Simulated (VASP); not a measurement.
# The cost of calculations on RbGaH4

The system is a periodic cell of composition RbGaH4. A run at the r²SCAN level (24 atoms, 3×5×4 k mesh) needed 40 min in VASP, with 1 MPI rank on an AMD EPYC 9R45 (Zen 5).

Cell: 24 atoms, space group Pnma, edges of 9.718, 5.921 and 7.812 Å, angles of 90°, 18.73 Å³ per atom. Single points with forces and stress, computed with VASP 6.6.1. Settings: plane waves to 520 eV with PAW (Ga_d, H, Rb_sv); no spin polarisation.

| Method | k mesh | Gap (eV) | Pressure (GPa) | Largest force (eV/Å) | Wall time | Hardware | Notes |
| --- | --- | --- | --- | --- | --- | --- | --- |
| PBE | 2×4×2 | 4.76 | −0.4 | 0.065 | 26 min | 1 MPI rank, Intel Xeon Platinum 8488C (Sapphire Rapids) |  |
| r²SCAN | 3×5×4 | 5.32 | −1.3 | 0.071 | 40 min | 1 MPI rank, AMD EPYC 9R45 (Zen 5) | also field gradients |

No cost ratio is given, since the runs differ in hardware and settings. The time of r²SCAN includes a first step with PBE, which took 8.2 min.

Each step of the r²SCAN run was launched with `mpirun -np 1 vasp_std > vasp.out`.

Times are wall-clock times, each measured once on a shared host, where other jobs can slow it. Gaps are read on the k mesh, which can miss the band edges. The results hold for the settings shown, and need not be converged.
